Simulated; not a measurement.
# What PBE and CCSD(T) cost for CH3BClSi

CH3BClSi has 7 atoms, and is taken here with a charge of −1 and with spin multiplicity 1. A run at the CCSD(T)/def2-TZVPPD level (224 basis functions) needed 66 s, on 2 threads of an Arm Neoverse V2.

Neighbour distances include: B–Cl 1.95 Å, Si–C 1.68 Å, B–C 1.59 Å, C–H 1.15 Å. Single points, run with an electronic-structure code. Settings: def2-TZVPPD (224 functions). Each one ran with 2 threads of an Arm Neoverse V2.

| Method | Energy (hartree) | Correlation energy (hartree) | HOMO–LUMO gap (eV) | Wall time | Notes |
| --- | --- | --- | --- | --- | --- |
| PBE-D4 | −814.08760 | – | – | 2.5 s |  |
| r²SCAN-D4 | −814.41193 | – | – | 4.9 s |  |
| B3LYP-D4 | −814.56732 | – | – | 3.5 s |  |
| PBE0-D4 | −814.15591 | – | 3.95 | 3.2 s |  |
| ωB97M-V | −814.43770 | – | – | 12 s |  |
| CCSD(T) | −813.42147 | −0.66810 | – | 66 s | 12 frozen orbitals |

On like hardware and at like settings, r²SCAN-D4 took about 1.9 times as long as PBE-D4, ωB97M-V about 4.6 times and CCSD(T) about 26 times.

The CCSD(T) run was launched with `dft run in.yaml --threads 2 --pin off --events-out ev --progress --plain --max-ram 4352MiB`.

Each time is the wall time of a single run on a shared host, where other jobs can slow it. The times of the program are those of a development build of December 2026. Unless noted, its times include a search for a lower state from other starts. The results hold for the settings shown, and need not be converged.
